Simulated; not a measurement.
# The cost of calculations on InPH6

InPH6 has 8 atoms, and is taken here with a charge of +1 and with spin multiplicity 2. A run at the PBE0-D4/def2-TZVP level (123 basis functions) took 1.8 s, on 4 threads of an Arm Neoverse V1, building on an earlier run. Every run below took under ten seconds.

Neighbour distances: In–P 2.76 Å, In–H 1.69 Å, P–H 1.40 to 1.41 Å. No bond of normal length joins InPH5 and H, which come within 2.20 Å. Single points, computed with an electronic-structure code. Settings: def2-TZVP (123 functions); unrestricted; no search from other starts; core potential; started from an earlier run. Each one ran with 4 threads of an Arm Neoverse V1.
- PBE-D4: 1.4 s; energy −534.56502 hartree
- PBE0-D4: 1.8 s; energy −534.59996 hartree

No cost ratio is given, because of a start from an earlier run.

The PBE0-D4 run was launched with `dft run in.yaml --threads 4 --pin off --events-out ev --progress --plain --max-ram 3916MiB`.

Each time is the wall time of a single run on a host shared with other jobs, which makes it rough. The times of the program are those of a development build of December 2026. Results belong to these settings; their convergence is not shown here.
